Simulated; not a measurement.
# What B97M-V and PBE0 cost for GeH2Se2F2

GeH2Se2F2 (SMILES [F][Ge]([F])([SeH])[SeH]) has 7 atoms, and is taken here as neutral and with spin multiplicity 3, which need not be its ground state. A run at the PBE0/def2-SVPD level (182 basis functions) took 61 s, on 2 threads of an Arm Neoverse V1. Every run below took under five minutes.

Neighbour distances: Ge–Se 2.32 Å, Ge–F 1.73 Å, Se–H 1.47 Å. Single point, run with an electronic-structure code. Settings: def2-SVPD (182 functions); unrestricted. PBE0 took 61 s on 2 threads of an Arm Neoverse V1. Result: energy −7078.97253 hartree.

Another geometry was used too. Neighbour distances: Ge–Se 2.32 Å, Ge–F 1.72 to 1.73 Å, Se–H 1.47 Å. Single point with forces, run with an electronic-structure code. Settings: aug-cc-pVTZ (315 functions); unrestricted. B97M-V took 1.7 min on 4 threads of an AMD EPYC 9R45 (Zen 5). Result: energy −7079.85268 hartree, dipole 2.52 D.

The PBE0/def2-SVPD run was launched with `dft run input.yaml --threads 2 --pin off --max-ram 6090MiB --events-out events.jsonl --progress --plain --runs-dir runs`.

Each time is the wall time of a single run on a host shared with other jobs, which makes it rough. The program was a development build of December 2026, and later builds may differ in speed. Unless noted, its times include a search for a lower state from other starts. Results belong to these settings; their convergence is not shown here.
